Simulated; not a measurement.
# How long does CCSDT(Q) take for B2HF?

B2HF has 4 atoms, and is taken here with a charge of +1 and with spin multiplicity 2. A run at the CCSDT(Q)/cc-pVTZ level (104 basis functions) needed 62 s, on one NVIDIA H100 GPU and 2 threads of an AMD EPYC 7R13 (Zen 3). Every run below took under five minutes.

Neighbour distances: B–F 1.33 Å, B–B 1.63 Å, B–H 1.21 Å. Single points, computed with an electronic-structure code.

| Method | Basis | Energy (hartree) | Correlation energy (hartree) | Wall time | Hardware | Notes |
| --- | --- | --- | --- | --- | --- | --- |
| BLYP | cc-pVTZ (104 functions) | −149.71494 | – | 8.0 s | 1 × NVIDIA H100 + 2 threads, AMD EPYC 7R13 (Zen 3) | unrestricted |
| PBE | cc-pVTZ (104 functions) | −149.55333 | – | 6.5 s | 1 × NVIDIA H100 + 2 threads, AMD EPYC 7R13 (Zen 3) | unrestricted |
| r²SCAN | cc-pVTZ (104 functions) | −149.65926 | – | 11 s | 1 × NVIDIA H100 + 2 threads, AMD EPYC 7R13 (Zen 3) | unrestricted; also forces |
| HF | cc-pVTZ (104 functions) | −149.04294 | – | 1.9 s | 1 thread, AMD EPYC 7R13 (Zen 3) | unrestricted |
| B3LYP | cc-pVTZ (104 functions) | −149.74451 | – | 4.8 s | 1 × NVIDIA H100 + 2 threads, AMD EPYC 7R13 (Zen 3) | unrestricted |
| PBE0 | cc-pVTZ (104 functions) | −149.56307 | – | 7.5 s | 1 × NVIDIA H100 + 2 threads, AMD EPYC 7R13 (Zen 3) | unrestricted; also forces |
| ωB97M-V | cc-pVTZ (104 functions) | −149.68579 | – | 7.0 s | 1 × NVIDIA H100 + 2 threads, AMD EPYC 7R13 (Zen 3) | unrestricted; also forces |
| B2PLYP | cc-pVTZ (104 functions) | −149.63509 | – | 7.5 s | 1 × NVIDIA H100 + 2 threads, AMD EPYC 7R13 (Zen 3) | 3 frozen orbitals; unrestricted |
| MP2 | def2-SVP (47 functions) | −149.15261 | −0.28921 | 16 s | 1 thread, Intel Xeon at 2.5 GHz | 3 frozen orbitals; restricted open-shell; also forces |
| RPA@PBE | cc-pVTZ (104 functions) | −149.65254 | −0.64938 | 8.0 s | 1 × NVIDIA H100 + 2 threads, AMD EPYC 7R13 (Zen 3) | 3 frozen orbitals; unrestricted |
| MRCISD+Q(9,9) | cc-pVDZ (47 functions) | −149.31629 | – | 2.3 min | 1 thread, Intel Xeon at 2.5 GHz | frozen core; restricted open-shell |
| CCSD(T) | def2-TZVPP (107 functions) | −149.45523 | −0.40573 | 30 s | 1 × NVIDIA H100 + 2 threads, AMD EPYC 7R13 (Zen 3) | 3 frozen orbitals; unrestricted |
| CCSD(T) | def2-QZVPP (201 functions) | −149.49237 | −0.43628 | 35 s | 4 threads, Arm Neoverse V2 | 3 frozen orbitals; unrestricted |
| CCSDT | 6-31G (29 functions) | −149.15920 | −0.21809 | 28 s | 1 thread, Intel Xeon at 2.5 GHz | 3 frozen orbitals; restricted open-shell |
| CCSDT(Q) | cc-pVTZ (104 functions) | −149.45285 | −0.40991 | 62 s | 1 × NVIDIA H100 + 2 threads, AMD EPYC 7R13 (Zen 3) | 3 frozen orbitals; unrestricted |

No ratio to PBE/cc-pVTZ is drawn for the higher levels, because of different hardware or settings or searches for a lower state. A busy host probably lengthened several of these runs.

The CCSDT(Q)/cc-pVTZ run was launched with `dft run in.yaml --threads 2 --pin off --events-out ev --progress --plain --max-ram 24576MiB --backend cuda --devices 0, --max-vram 18GiB`.

Each time is the wall time of a single run on a host shared with other jobs, which makes it rough. Other jobs may have used the GPU too. The program was a development build of December 2026, and later builds may differ in speed. Unless noted, its times include a search for a lower state from other starts. Results belong to these settings; their convergence is not shown here.
